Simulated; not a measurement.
# PdCd at 2 levels of theory: results, times and hardware

The system is a crystal of composition PdCd. A run at the r²SCAN level (2 atoms, 18×18×10 k mesh) took 31 s, on 1 thread of an Intel Xeon Platinum 8259CL (Cascade Lake).

Starting cell: 2 atoms, space group P-6m2, edges of 3.032, 3.032 and 4.781 Å, angles of 90°, 90° and 120°, 19.03 Å³ per atom. Relaxation of cell and atoms, computed with an electronic-structure code. Settings: plane waves to 420 eV with PAW; a 7×7×4 k mesh; no spin polarisation. PBE took 10 s on 1 thread of an Intel Xeon Platinum 8259CL (Cascade Lake). Result: relaxed volume 17.80 Å³/atom, no gap.

Another cell: 2 atoms, space group P-6m2, edges of 3.048, 3.048 and 4.433 Å, angles of 90°, 90° and 120°, 17.84 Å³ per atom. Single point with forces and stress, computed with an electronic-structure code. Settings: plane waves to 500 eV with PAW; an 18×18×10 k mesh; no spin polarisation. r²SCAN took 31 s on 1 thread of an Intel Xeon Platinum 8259CL (Cascade Lake). Result: no gap, pressure −3.6 GPa.

The r²SCAN run was launched with `dft run input.yaml --threads 1 --pin off --max-ram 2560MiB --backend cpu --events-out ev --progress --plain --runs-dir out`.

Times are wall-clock times, each measured once on a shared host, where other jobs can slow it. The program was a development build of December 2026, and later builds may differ in speed. The results hold for the settings shown, and need not be converged.
